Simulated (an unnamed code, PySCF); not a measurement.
C3H6OSi: results and run times by method

C3H6OSi has 11 atoms, and is taken here as neutral and with spin multiplicity 1. An NMR calculation at the B3LYP/pcSseg-2 level (271 basis functions) finished in 33 s in PySCF, on 1 thread of an Arm Neoverse V1.

Neighbour distances include: Si–O 1.74 Å, Si–C 1.85 to 2.16 Å, C–O 1.38 Å, C–C 1.35 to 1.48 Å. NMR calculations, run with PySCF 2.14.0 (with in-house routines). Settings: pcSseg-2 (271 functions); density fitting. Each run used 1 thread of an Arm Neoverse V1.

Method  Mean C shielding (ppm)  Mean H shielding (ppm)  HOMO–LUMO gap (eV)  Wall time
BP86    78.6                    27.07                   4.20                42 s
PBE     78.6                    27.00                   4.10                44 s
B3LYP   77.0                    27.33                   5.68                33 s
B97-2   83.7                    27.34                   5.89                32 s
PBE0    82.5                    27.19                   6.13                32 s

At the same numerical settings on the same kind of machine, PBE0 took about 0.72 times as long as PBE. A ratio under one can come from fewer iterations or a quieter host.

Another geometry was used too. Neighbour distances include: Si–O 1.69 Å, Si–C 1.90 to 2.23 Å, C–O 1.39 Å, C–C 1.33 to 1.49 Å. Single point, run with the unnamed code. Settings: def2-SVP (104 functions); no search from other starts. r²SCAN-D4 result: energy −482.24365 hartree.

The r²SCAN-D4/def2-SVP run was launched with:
    dft run input.yaml --threads 2 --pin off --max-ram 4350MiB --events-out events.jsonl --progress --plain --runs-dir runs

Times are wall-clock times, each measured once on a shared host, where other jobs can slow it. The unnamed code was a development build of December 2026. The results hold for the settings shown, and need not be converged.
